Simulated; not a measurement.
# How long does PBE0 take for C34H30Se6Si2?

C34H30Se6Si2 has 72 atoms, and is taken here with a charge of +1 and with spin multiplicity 2. A run at the PBE0-D4/def2-SVP level (854 basis functions) needed 25 s, on one NVIDIA H100 GPU and 4 threads of an AMD EPYC 7R13 (Zen 3).

Neighbour distances: C–Se 1.89 to 1.90 Å, Si–C 1.85 to 1.89 Å, C–C 1.24 to 1.44 Å, C–H 1.10 to 1.11 Å. Single points, computed with an electronic-structure code. Settings: def2-SVP (854 functions); unrestricted; no search from other starts; density fitting. Hardware for each run: one NVIDIA H100 GPU and 4 threads of an AMD EPYC 7R13 (Zen 3).
- PBE-D4 (started from an earlier run): 7.5 s; energy −16294.83898 hartree
- PBE0-D4: 25 s; energy −16295.42692 hartree

No ratio is drawn from the two times, since the runs differ in settings.

The PBE0-D4 run was launched with `dft run in.yaml --threads 4 --pin off --events-out ev --progress --plain --max-ram 41984MiB --backend cuda --devices 0, --max-vram 37GiB`.

Times are wall-clock times, each measured once on a shared host, where other jobs can slow it. Other jobs may have used the GPU too. The times of the program are those of a development build of December 2026. Results belong to these settings; their convergence is not shown here.
